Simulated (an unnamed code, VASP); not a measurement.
# Timings for BaC2: PBE, HSE06 and more

The system is a crystal of composition BaC2. A run at the HSE06 level (6 atoms, 4×4×2 k mesh) finished in 30 min in VASP, with 1 MPI rank on an Intel Xeon Platinum 8375C (Ice Lake).

Cell: 6 atoms, space group C2/c, edges of 4.449, 4.449 and 8.212 Å, angles of 107.1°, 107.1° and 63.9°, 22.82 Å³ per atom. Single points with forces and stress, run with VASP 6.6.1. Settings: plane waves to 520 eV with PAW (Ba_sv, C); no spin polarisation.
- PBEsol (8×8×4 mesh): 3.5 min with 1 MPI rank on an Intel Xeon Platinum 8488C (Sapphire Rapids); gap 1.92 eV, pressure 0.1 GPa, largest force 0.011 eV/Å
- r²SCAN (8×8×4 mesh): 13 min with 1 MPI rank on an Intel Xeon Platinum 8488C (Sapphire Rapids); gap 2.36 eV, pressure 1.3 GPa, largest force 0.651 eV/Å
- HSE06 (4×4×2 mesh; PRECFOCK = Fast): 30 min with 1 MPI rank on an Intel Xeon Platinum 8375C (Ice Lake); gap 3.28 eV, pressure 0.8 GPa, largest force 0.939 eV/Å
- PBE0 (4×4×2 mesh; PRECFOCK = Fast): 18 min with 1 MPI rank on an Intel Xeon Platinum 8488C (Sapphire Rapids); gap 4.00 eV, pressure 0.7 GPa, largest force 0.965 eV/Å

No ratio to PBEsol is drawn for r²SCAN, HSE06 or PBE0, since the runs differ in hardware or settings. From PBEsol to r²SCAN the gap goes from 1.92 to 2.36 eV. The times of HSE06 and PBE0 include a first step with PBE, which took 81 s and 44 s. A busy host probably lengthened the run of r²SCAN.

Starting cell: 6 atoms, space group C2/c, edges of 4.514, 4.514 and 8.341 Å, angles of 107°, 107° and 63.9°, 23.87 Å³ per atom. Relaxations of cell and atoms, run with the unnamed code. Further output: fields on a grid. Settings: an 8×8×4 k mesh; no spin polarisation.
- PBE (plane waves to 420 eV with PAW (an earlier set)): relaxed volume 23.57 Å³/atom, gap 2.19 eV
- r²SCAN (plane waves to 500 eV with PAW (an earlier set)): relaxed volume 23.37 Å³/atom, gap 2.33 eV

Each step of the HSE06 run was launched with `mpirun -np 1 vasp_std > vasp.out`.

Each time is the wall time of a single run on a shared host, where other jobs can slow it. Gaps are read on the k mesh, which can miss the band edges. Results belong to these settings; their convergence is not shown here.
